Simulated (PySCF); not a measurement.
# Timings for C6H12S: PW91, PBE0 and more

C6H12S (SMILES C=CC(C)CCS) has 19 atoms, and is taken here as neutral and with spin multiplicity 1. An NMR calculation at the PBE0/pcSseg-1 level (186 basis functions) finished in 28 s in PySCF, on 1 thread of an Intel Xeon Platinum 8488C (Sapphire Rapids). Every run below took under a minute.

Neighbour distances: C–S 1.83 Å, C–C 1.32 to 1.54 Å, S–H 1.33 Å, C–H 1.08 to 1.10 Å. NMR calculations, computed with PySCF 2.14.0 (with in-house routines). Settings: density fitting.
- PW91 (3-21G, 91 functions; continuum solvent, dichloromethane): 8.6 s on 1 thread of an Arm Neoverse V2; mean C shielding 144.0 ppm, mean H shielding 30.33 ppm, HOMO–LUMO gap 5.35 eV
- PBE0 (pcSseg-1, 186 functions; also field gradients): 28 s on 1 thread of an Intel Xeon Platinum 8488C (Sapphire Rapids); mean C shielding 116.0 ppm, mean H shielding 29.17 ppm, HOMO–LUMO gap 6.98 eV
- ωB97X (def2-SVPD, 243 functions): 47 s on 1 thread of an Arm Neoverse V2; mean C shielding 131.1 ppm, mean H shielding 29.39 ppm, HOMO–LUMO gap 11.31 eV

No ratio to PW91/3-21G is drawn for PBE0/pcSseg-1 or ωB97X/def2-SVPD, since the runs differ in hardware or settings.

Each time is the wall time of a single run on a shared host, where other jobs can slow it. Results belong to these settings; their convergence is not shown here.
